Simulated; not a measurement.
# How long does CCSD(T) take for Zn2Cl6?

Zn2Cl6 has 8 atoms, and is taken here as neutral and with spin multiplicity 1. A run at the CCSD(T)/def2-SVP level (170 basis functions) finished in 58 s, on 4 threads of an Arm Neoverse V1, building on an earlier run. Every run below took under a minute.

Neighbour distances: Zn–Zn 2.99 Å, Zn–Cl 2.13 to 2.61 Å, Cl–Cl 2.20 Å. Single points, run with an electronic-structure code. Settings: no search from other starts; started from an earlier run. Each run used 4 threads of an Arm Neoverse V1.

| Method | Basis | Energy (hartree) | Correlation energy (hartree) | HOMO–LUMO gap (eV) | Dipole (D) | Wall time | Notes |
| --- | --- | --- | --- | --- | --- | --- | --- |
| BLYP-D4 | def2-TZVP (318 functions) | −6320.47613 | – | 1.46 | – | 7.0 s |  |
| PBE-D4 | def2-TZVP (318 functions) | −6318.65474 | – | 1.46 | 1.93 | 8.0 s | also forces |
| r²SCAN-D4 | def2-TZVP (318 functions) | −6320.10288 | – | 1.65 | – | 14 s |  |
| HF | def2-TZVP (318 functions) | −6312.88349 | – | 10.23 | – | 19 s |  |
| PBE0-D4 | def2-TZVP (318 functions) | −6318.90337 | – | 3.40 | – | 21 s |  |
| PBE-QIDH | def2-TZVP (318 functions) | −6317.83215 | – | – | – | 26 s | 48 frozen orbitals |
| MP2 | def2-TZVP (318 functions) | −6314.84932 | −1.96579 | – | – | 19 s | 48 frozen orbitals |
| CCSD(T) | def2-SVP (170 functions) | −6312.92356 | −1.46507 | – | – | 58 s | 48 frozen orbitals |

No ratio to PBE-D4/def2-TZVP is drawn for the higher levels, since the runs differ in settings.

The CCSD(T)/def2-SVP run was launched with `dft run in.yaml --threads 4 --pin off --events-out ev --progress --plain --max-ram 8704MiB`.

Times are wall-clock times, each measured once on a shared host, where other jobs can slow it. The times of the program are those of a development build of December 2026. The results hold for the settings shown, and need not be converged.
